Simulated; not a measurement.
# Timings for Si2H6O2ClF3: PBE, CCSD(T) and more

Si2H6O2ClF3 has 14 atoms, and is taken here as neutral and with spin multiplicity 1. A run at the CCSD(T)/def2-TZVPP level (365 basis functions) needed 11 s, on one NVIDIA H100 GPU and 4 threads of an AMD EPYC 7R13 (Zen 3). Every run below took under a minute.

Neighbour distances include: Si–F 1.57 to 1.58 Å, Si–O 1.59 to 1.68 Å, Cl–H 1.30 Å, Si–H 1.48 Å. No bond of normal length joins Si2H4O2F2, HCl and HF, which come within 1.63 Å. The geometry need not be a minimum. Single points, computed with an electronic-structure code.

| Method | Basis | Energy (hartree) | Correlation energy (hartree) | HOMO–LUMO gap (eV) | Wall time | Hardware | Notes |
| --- | --- | --- | --- | --- | --- | --- | --- |
| BLYP-D4 | def2-TZVPP (365 functions) | −1493.29035 | – | – | 8.0 s | 1 × NVIDIA H100 + 4 threads, AMD EPYC 7R13 (Zen 3) |  |
| PBE-D4 | def2-TZVPP (365 functions) | −1492.39370 | – | – | 8.5 s | 1 × NVIDIA H100 + 4 threads, AMD EPYC 7R13 (Zen 3) |  |
| B97M-V | def2-TZVPP (365 functions) | −1492.90449 | – | – | 6.0 s | 1 × NVIDIA H100 + 4 threads, AMD EPYC 7R13 (Zen 3) |  |
| r²SCAN-D4 | def2-TZVPP (365 functions) | −1493.05614 | – | – | 7.5 s | 1 × NVIDIA H100 + 4 threads, AMD EPYC 7R13 (Zen 3) |  |
| HF | STO-3G (58 functions) | −1471.15151 | – | – | 0.30 s | 4 threads, AMD EPYC 7R13 (Zen 3) |  |
| B3LYP-D4 | def2-TZVPP (365 functions) | −1493.41047 | – | – | 5.5 s | 1 × NVIDIA H100 + 4 threads, AMD EPYC 7R13 (Zen 3) |  |
| PBE0-D4 | def2-TZVPP (365 functions) | −1492.49041 | – | 8.90 | 3.5 s | 1 × NVIDIA H100 + 4 threads, AMD EPYC 7R13 (Zen 3) |  |
| ωB97M-V | def2-TZVPP (365 functions) | −1493.14615 | – | – | 6.5 s | 1 × NVIDIA H100 + 4 threads, AMD EPYC 7R13 (Zen 3) |  |
| PBE-QIDH | def2-TZVPP (365 functions) | −1492.18871 | – | – | 3.5 s | 1 × NVIDIA H100 + 4 threads, AMD EPYC 7R13 (Zen 3) | 20 frozen orbitals |
| MP2 | def2-QZVPP (675 functions) | −1491.36988 | −1.84533 | – | 5.5 s | 1 × NVIDIA H100 + 4 threads, AMD EPYC 7R13 (Zen 3) | 20 frozen orbitals |
| RPA@PBE | def2-TZVPP (365 functions) | −1491.99746 | −2.63496 | – | 4.5 s | 1 × NVIDIA H100 + 4 threads, AMD EPYC 7R13 (Zen 3) | 20 frozen orbitals |
| CCSD(T) | def2-TZVPP (365 functions) | −1491.26157 | −1.79123 | – | 11 s | 1 × NVIDIA H100 + 4 threads, AMD EPYC 7R13 (Zen 3) | 20 frozen orbitals |

No ratio to PBE-D4/def2-TZVPP is drawn for the higher levels, because of different settings or a GPU on a shared host.

The CCSD(T)/def2-TZVPP run was launched with `dft run in.yaml --threads 4 --pin off --events-out ev --progress --plain --max-ram 66560MiB --backend cuda --devices 0, --max-vram 37GiB`.

Times are wall-clock times, each measured once on a host shared with other jobs, which makes it rough. Other jobs may have used the GPU too. The program was a development build of December 2026, and later builds may differ in speed. Unless noted, its times include a search for a lower state from other starts. Results belong to these settings; their convergence is not shown here.
